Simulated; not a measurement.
# Timings for CH4GaInSi: r²SCAN and PBE0

CH4GaInSi has 8 atoms, and is taken here as neutral and with spin multiplicity 3, which need not be its ground state. A run at the PBE0/def2-TZVPD level (226 basis functions) needed 59 s, on 2 threads of an Intel Xeon Platinum 8375C (Ice Lake).

Neighbour distances include: In–C 2.29 Å, Ga–C 2.00 Å, Si–C 1.85 Å, Si–H 1.50 to 1.52 Å. Single point, run with an electronic-structure code. Settings: def2-TZVPD (226 functions); unrestricted; core potential. PBE0 took 59 s on 2 threads of an Intel Xeon Platinum 8375C (Ice Lake). Result: energy −2444.50726 hartree.

Another geometry was used too. Neighbour distances include: In–C 2.35 Å, Ga–C 2.12 Å, Si–C 1.88 Å, Si–H 1.48 to 1.52 Å. Single point, run with an electronic-structure code. Settings: def2-SVP (110 functions); unrestricted; no search from other starts; core potential. r²SCAN-D4 took 6.3 s on 2 threads of an Intel Xeon Platinum 8375C (Ice Lake). Result: energy −2444.53806 hartree.

The PBE0/def2-TZVPD run was launched with `dft run input.yaml --threads 2 --pin off --max-ram 4350MiB --events-out events.jsonl --progress --plain --runs-dir runs`.

Each time is the wall time of a single run on a shared host, where other jobs can slow it. The program was a development build of December 2026, and later builds may differ in speed. Unless noted, its times include a search for a lower state from other starts. The results hold for the settings shown, and need not be converged.
